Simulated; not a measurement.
# Timings for PtS2: PBE, CCSD(T) and more

PtS2 has 3 atoms, and is taken here as neutral and with spin multiplicity 3, which need not be its ground state. A run at the CCSD(T)/def2-TZVPP level (140 basis functions) needed 28 s, on 4 threads of an Arm Neoverse V2, building on an earlier run.

Neighbour distances: Pt–S 2.09 Å. Single points, run with an electronic-structure code. Settings: unrestricted; no search from other starts; core potential; started from an earlier run. Each run used 4 threads of an Arm Neoverse V2.

| Method | Basis | Energy (hartree) | Correlation energy (hartree) | Wall time | Notes |
| --- | --- | --- | --- | --- | --- |
| PBE-D4 | def2-TZVP (114 functions) | −915.47845 | – | 3.2 s |  |
| revPBE-D4 | def2-TZVP (114 functions) | −915.71780 | – | 3.2 s |  |
| B97M-V | def2-TZVP (114 functions) | −915.52360 | – | 16 s |  |
| r²SCAN-D4 | def2-TZVP (114 functions) | −915.75924 | – | 9.5 s |  |
| HSE06-D4 | def2-TZVP (114 functions) | −915.44595 | – | 4.5 s |  |
| LC-ωPBE | def2-TZVP (114 functions) | −915.49878 | – | 5.5 s |  |
| ωB97X-V | def2-TZVP (114 functions) | −915.55888 | – | 16 s |  |
| MP2 | def2-TZVP (114 functions) | −914.24845 | −0.76588 | 2.2 s | 10 frozen orbitals |
| RPA@PBE | def2-TZVP (114 functions) | −914.55787 | −1.16841 | 2.5 s | 10 frozen orbitals |
| CCSD(T) | def2-TZVPP (140 functions) | −914.45492 | −0.96865 | 28 s | 10 frozen orbitals |

No ratio to PBE-D4/def2-TZVP is drawn for the higher levels, because of different settings or a start from an earlier run. ⟨S²⟩ of the unrestricted determinant reaches 2.25, against 2.00 for a pure spin state. The T1 diagnostic reaches 0.051, so coupled cluster is less dependable here than usual.

The CCSD(T)/def2-TZVPP run was launched with `dft run in.yaml --threads 4 --pin off --events-out ev --progress --plain --max-ram 3916MiB`.

Each time is the wall time of a single run on a host shared with other jobs, which makes it rough. The program was a development build of December 2026, and later builds may differ in speed. Results belong to these settings; their convergence is not shown here.
